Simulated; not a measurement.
# GaSiNHF: results and run times by method

GaSiNHF has 5 atoms, and is taken here as neutral and with spin multiplicity 1. A run at the r²SCAN-D4/def2-SVP level (83 basis functions) finished in 2.5 s, on 1 thread of an Arm Neoverse V1. Every run below took under ten seconds.

Neighbour distances: Ga–Si 2.90 Å, Ga–F 1.86 Å, Si–N 1.61 Å, N–H 1.01 Å. Single points, computed with an electronic-structure code. Hardware for each run: 1 thread of an Arm Neoverse V1.
- r²SCAN-D4 (def2-SVP, 83 functions; no search from other starts): 2.5 s; energy −2368.98188 hartree
- HF (STO-3G, 38 functions): 1.1 s; energy −2338.69313 hartree

No ratio is drawn from the two times, since the runs differ in settings.

The r²SCAN-D4/def2-SVP run was launched with `dft run input.yaml --threads 1 --pin off --max-ram 2610MiB --events-out events.jsonl --progress --plain --runs-dir runs`.

Times are wall-clock times, each measured once on a host shared with other jobs, which makes it rough. The times of the program are those of a development build of December 2026. Unless noted, its times include a search for a lower state from other starts. The results hold for the settings shown, and need not be converged.
